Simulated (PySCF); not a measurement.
# What PW91 and PBE0 cost for C5H5N3O2

C5H5N3O2 (SMILES COC(=O)c1ccnnn1) has 15 atoms, and is taken here as neutral and with spin multiplicity 1. An NMR calculation at the PBE0/pcSseg-1 level (195 basis functions) finished in 34 s in PySCF, on 1 thread of an Arm Neoverse V1.

Neighbour distances include: C–O 1.21 to 1.42 Å, N–N 1.29 Å, C–N 1.33 Å, C–C 1.39 to 1.50 Å. NMR calculations, computed with PySCF 2.14.0 (with in-house routines). Settings: density fitting. Hardware for each run: 1 thread of an Arm Neoverse V1.
- PW91 (MINI, 55 functions): 12 s; mean C shielding 128.6 ppm, mean H shielding 23.77 ppm, HOMO–LUMO gap 1.41 eV
- LC-ωPBE (6-31++G**, 210 functions): 63 s; mean C shielding 73.9 ppm, mean H shielding 25.69 ppm, HOMO–LUMO gap 9.66 eV
- PBE0 (pcSseg-1, 195 functions; also field gradients and a triplet excitation): 34 s; mean C shielding 55.2 ppm, mean H shielding 25.55 ppm, HOMO–LUMO gap 4.69 eV

No ratio to PW91/MINI is drawn for LC-ωPBE/6-31++G** or PBE0/pcSseg-1, since the runs differ in settings.

Times are wall-clock times, each measured once on a shared host, where other jobs can slow it. The results hold for the settings shown, and need not be converged.
